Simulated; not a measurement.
# What PBEsol and HSE06 cost for Si127Te

The system is a supercell of composition Si127Te with a charge of +1 per cell. A run at the HSE06 level (128 atoms, 1×1×1 shifted k mesh) took 2.1 min, on one NVIDIA GB200 GPU and 8 threads of an Arm Neoverse V2. Every run below took under five minutes.

Cell: 128 atoms, edges of 15.366 Å, angles of 60°, 20.04 Å³ per atom. Single point with forces, populations and analysis of states, run with an electronic-structure code. Settings: plane waves to 420 eV with PAW; a 1×1×1 shifted k mesh; spin-polarised; symmetry off. HSE06 took 2.1 min on one NVIDIA GB200 GPU and 8 threads of an Arm Neoverse V2. Result: largest force 0.117 eV/Å.

At one k point in this cell, the results of HSE06 may be off.

Starting cell: 128 atoms, edges of 15.366 Å, angles of 60°, 20.04 Å³ per atom. Its atoms' positions may differ from those above. Relaxation of the atoms, computed with an electronic-structure code. Further output: populations. Settings: plane waves to 420 eV with PAW; a 1×1×1 shifted k mesh; spin-polarised; symmetry off. PBEsol took 8.1 s on one NVIDIA GB200 GPU and 8 threads of an Arm Neoverse V2. Result: gap 0.09 eV, net moment 0.98 μB.

The HSE06 run was launched with `dft run in.yaml --threads 8 --pin off --max-ram 118750MiB --runs-dir r --events-out ev --progress --plain --backend cuda --devices 0, --max-vram 170GiB`.

Times are wall-clock times, each measured once on a host shared with other jobs, which makes it rough. Other jobs may have used the GPU too. The times of the program are those of a development build of December 2026. With spin, its times can include a search for a lower state. Gaps lie between the cell's highest filled and lowest empty level on the k mesh. Results belong to these settings; their convergence is not shown here.
